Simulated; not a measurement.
CH6BNSe at 2 levels of theory: results, times and hardware

CH6BNSe (SMILES BNC[SeH]) has 10 atoms, and is taken here as neutral and with spin multiplicity 1. A run at the r²SCAN-D4/def2-SVP level (104 basis functions) took 1.7 s, on 2 threads of an Arm Neoverse V1. Every run below took under ten seconds.

Neighbour distances include: C–Se 2.02 Å, C–N 1.41 Å, B–N 1.38 Å, Se–H 1.44 Å. Single points, computed with an electronic-structure code. Hardware for each run: 2 threads of an Arm Neoverse V1.

Method     Basis                     Energy (hartree)  Wall time  Notes
r²SCAN-D4  def2-SVP (104 functions)  −2522.42417       1.7 s      no search from other starts
HF         STO-3G (39 functions)     −2492.59271       0.18 s

No ratio is drawn from the two times, since the runs differ in settings.

The r²SCAN-D4/def2-SVP run was launched with:
    dft run input.yaml --threads 2 --pin off --max-ram 4350MiB --events-out events.jsonl --progress --plain --runs-dir runs

Each time is the wall time of a single run on a host shared with other jobs, which makes it rough. The times of the program are those of a development build of December 2026. Unless noted, its times include a search for a lower state from other starts. Results belong to these settings; their convergence is not shown here.
